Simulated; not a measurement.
# What PBEsol and r²SCAN cost for In8Sb5As3

The system is a periodic cell of composition In8Sb5As3. A run at the r²SCAN level (64 atoms, 1×1×1 shifted k mesh) took 7.4 s, on one NVIDIA GB200 GPU and 8 threads of an Arm Neoverse V2. Every run below took under ten seconds.

Cell: 64 atoms, space group P1, edges of 12.710 Å, angles of 90°, 32.08 Å³ per atom. Single point with forces, populations and analysis of states, run with an electronic-structure code. Settings: plane waves to 500 eV with PAW; a 1×1×1 shifted k mesh; no spin polarisation; symmetry off. r²SCAN took 7.4 s on one NVIDIA GB200 GPU and 8 threads of an Arm Neoverse V2. Result: gap 1.10 eV, largest force 0.032 eV/Å.

Starting cell: 64 atoms, space group P1, edges of 12.711 Å, angles of 90°, 32.09 Å³ per atom. Relaxation of the atoms and part of the cell, computed with an electronic-structure code. Further output: populations. Settings: plane waves to 420 eV with PAW; a 1×1×1 shifted k mesh; no spin polarisation; symmetry off. PBEsol took 7.3 s on one NVIDIA GB200 GPU and 8 threads of an Arm Neoverse V2. Result: relaxed volume 32.08 Å³/atom, gap 0.72 eV.

The r²SCAN run was launched with `dft run in.yaml --threads 8 --pin off --max-ram 118750MiB --runs-dir r --events-out ev --progress --plain --backend cuda --devices 0, --max-vram 170GiB`.

Each time is the wall time of a single run on a shared host, where other jobs can slow it. Other jobs may have used the GPU too. The program was a development build of December 2026, and later builds may differ in speed. Gaps are read on the k mesh, which can miss the band edges. Results belong to these settings; their convergence is not shown here.
